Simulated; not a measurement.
# The cost of calculations on C2H5GeO

C2H5GeO (SMILES C[CH]1[O][GeH]1) has 9 atoms, and is taken here as neutral and with spin multiplicity 2. A run at the r²SCAN-D4/def2-SVP level (99 basis functions) took 11 s, on 2 threads of an Intel Xeon at 2.5 GHz (Skylake/Cascade Lake). Every run below took under a minute.

Neighbour distances include: Ge–O 1.93 Å, Ge–C 2.26 Å, C–O 1.32 Å, C–C 1.49 Å. Single points, computed with an electronic-structure code. Settings: unrestricted. Each run used 2 threads of an Intel Xeon at 2.5 GHz (Skylake/Cascade Lake).

| Method | Basis | Energy (hartree) | Wall time | Notes |
| --- | --- | --- | --- | --- |
| r²SCAN-D4 | def2-SVP (99 functions) | −2230.91144 | 11 s | no search from other starts |
| HF | STO-3G (38 functions) | −2203.21323 | 5.5 s |  |

No ratio is drawn from the two times, since the runs differ in settings. A busy host probably lengthened the run of HF/STO-3G.

The r²SCAN-D4/def2-SVP run was launched with `dft run input.yaml --threads 2 --pin off --max-ram 4350MiB --events-out events.jsonl --progress --plain --runs-dir runs`.

Times are wall-clock times, each measured once on a shared host, where other jobs can slow it. The times of the program are those of a development build of December 2026. Unless noted, its times include a search for a lower state from other starts. The results hold for the settings shown, and need not be converged.
